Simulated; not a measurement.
# C2H3N at 3 levels of theory: results, times and hardware

The system is C2H3N in a periodic box. A run at the r²SCAN level (6 atoms, 1×1×1 k mesh) finished in 7.5 s, on 8 threads of an Intel Xeon 6975P-C (Granite Rapids). Every run below took under ten seconds.

Cell: 6 atoms, edges of 12.000, 12.500 and 14.000 Å, angles of 90°. Single points with forces, run with an electronic-structure code. Settings: a 1×1×1 k mesh; no spin polarisation. Each one ran with 8 threads of an Intel Xeon 6975P-C (Granite Rapids).

| Method | Basis | Gap (eV) | Largest force (eV/Å) | Wall time |
| --- | --- | --- | --- | --- |
| LDA | PAW, 420 eV | 7.26 | 0.873 | 1.0 s |
| PBE | PAW, 420 eV | 7.08 | 0.009 | 1.4 s |
| r²SCAN | PAW, 500 eV | 7.91 | 1.045 | 7.5 s |

No ratio to PBE is drawn for r²SCAN, since the runs differ in settings.

The r²SCAN run was launched with `dft run input.yaml --threads 8 --pin off --max-ram 16384MiB --backend cpu --events-out ev --progress --plain --runs-dir out`.

Times are wall-clock times, each measured once on a host shared with other jobs, which makes it rough. The program was a development build of December 2026, and later builds may differ in speed. Gaps lie between the cell's highest filled and lowest empty level on the k mesh. Results belong to these settings; their convergence is not shown here.
